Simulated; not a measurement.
# The cost of calculations on SiNH6S

SiNH6S has 9 atoms, and is taken here with a charge of +1 and with spin multiplicity 1. A run at the CCSD(T)/def2-TZVPP level (199 basis functions) finished in 45 s, on 2 threads of an Intel Xeon Platinum 8375C (Ice Lake). Every run below took under a minute.

Neighbour distances include: Si–S 2.41 Å, Si–N 2.01 Å, S–H 1.35 Å, Si–H 1.52 Å. Single points, computed with an electronic-structure code. Settings: def2-TZVPP (199 functions). Hardware for each run: 2 threads of an Intel Xeon Platinum 8375C (Ice Lake).
- PBE-D4: 2.8 s; energy −745.44804 hartree
- r²SCAN-D4: 4.9 s; energy −745.74615 hartree
- B3LYP-D4: 3.9 s; energy −745.88945 hartree
- PBE0-D4: 4.2 s; energy −745.51201 hartree, HOMO–LUMO gap 5.81 eV
- ωB97M-V: 9.0 s; energy −745.75785 hartree
- CCSD(T) (11 frozen orbitals): 45 s; energy −744.80719 hartree, correlation energy −0.59333 hartree

With matching settings and hardware, r²SCAN-D4 took about 1.8 times as long as PBE-D4, ωB97M-V about 3.3 times and CCSD(T) about 16 times.

The CCSD(T) run was launched with `dft run in.yaml --threads 2 --pin off --events-out ev --progress --plain --max-ram 4352MiB`.

Times are wall-clock times, each measured once on a shared host, where other jobs can slow it. The times of the program are those of a development build of December 2026. Unless noted, its times include a search for a lower state from other starts. Results belong to these settings; their convergence is not shown here.
